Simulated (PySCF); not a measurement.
What ωB97X-D and PBE0 cost for C6H11N

C6H11N (SMILES C=C1CCC1CN) has 18 atoms, and is taken here as neutral and with spin multiplicity 1. A TDDFT calculation at the PBE0/def2-SVPD level (228 basis functions) took 26 s in PySCF, on 1 thread of an Intel Xeon Platinum 8488C (Sapphire Rapids). Every run below took under a minute.

Neighbour distances: C–N 1.45 Å, C–C 1.32 to 1.54 Å, N–H 1.01 to 1.02 Å, C–H 1.08 to 1.09 Å. TDDFT calculations with polarisability, run with PySCF 2.14.0 (with in-house routines). Settings: def2-SVPD (228 functions); density fitting; continuum solvent, chloroform. Each one ran with 1 thread of an Intel Xeon Platinum 8488C (Sapphire Rapids).

Method   Lowest singlet excitation (eV)  HOMO–LUMO gap (eV)  Wall time  Notes
PBE0     5.87                            6.90                26 s       3 singlets; Tamm–Dancoff
ωB97X-D  6.45                            10.60               31 s       3 singlets and 5 triplets

No cost ratio is given, since the runs differ in settings.

Each time is the wall time of a single run on a shared host, where other jobs can slow it. Results belong to these settings; their convergence is not shown here.
